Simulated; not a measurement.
# What HF and r²SCAN cost for InBGeH4Cl

InBGeH4Cl has 8 atoms, and is taken here with a charge of +1 and with spin multiplicity 1. A run at the r²SCAN-D4/def2-SVP level (110 basis functions) took 1.2 s, on 2 threads of an Intel Xeon 6975P-C (Granite Rapids).

Neighbour distances: In–Cl 2.75 Å, Ge–Cl 2.22 Å, Ge–H 1.64 Å, B–H 1.17 Å. No bond of normal length joins BH3 and InGeHCl, which come within 2.93 Å. Single points, run with an electronic-structure code. Hardware for each run: 2 threads of an Intel Xeon 6975P-C (Granite Rapids).
- r²SCAN-D4 (def2-SVP, 110 functions; no search from other starts; core potential): 1.2 s; energy −2753.92293 hartree, HOMO–LUMO gap 2.69 eV
- HF (STO-3G, 63 functions): 0.52 s; energy −8215.74804 hartree

No cost ratio is given, since the runs differ in settings.

The r²SCAN-D4/def2-SVP run was launched with `dft run input.yaml --threads 2 --pin off --max-ram 4350MiB --events-out events.jsonl --progress --plain --runs-dir runs`.

Times are wall-clock times, each measured once on a shared host, where other jobs can slow it. The program was a development build of December 2026, and later builds may differ in speed. Unless noted, its times include a search for a lower state from other starts. The results hold for the settings shown, and need not be converged.
